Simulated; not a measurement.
# SiNHSe2 at 2 levels of theory: results, times and hardware

SiNHSe2 (SMILES N=[Si]=[Se]=[Se]) has 5 atoms, and is taken here as neutral and with spin multiplicity 1. A run at the r²SCAN-D4/def2-SVP level (101 basis functions) took 6.3 s, on 1 thread of an Intel Xeon at 2.5 GHz (Skylake/Cascade Lake).

Neighbour distances: Se–Se 2.24 Å, Si–Se 2.25 Å, Si–N 1.60 Å, N–H 1.01 Å. Single points, computed with an electronic-structure code. Hardware for each run: 1 thread of an Intel Xeon at 2.5 GHz (Skylake/Cascade Lake).

| Method | Basis | Energy (hartree) | Wall time | Notes |
| --- | --- | --- | --- | --- |
| r²SCAN-D4 | def2-SVP (101 functions) | −5147.12429 | 6.3 s | no search from other starts |
| HF | STO-3G (51 functions) | −5086.89800 | 2.7 s |  |

No ratio is drawn from the two times, since the runs differ in settings.

The r²SCAN-D4/def2-SVP run was launched with `dft run input.yaml --threads 1 --pin off --max-ram 2610MiB --events-out events.jsonl --progress --plain --runs-dir runs`.

Times are wall-clock times, each measured once on a shared host, where other jobs can slow it. The program was a development build of December 2026, and later builds may differ in speed. Unless noted, its times include a search for a lower state from other starts. Results belong to these settings; their convergence is not shown here.
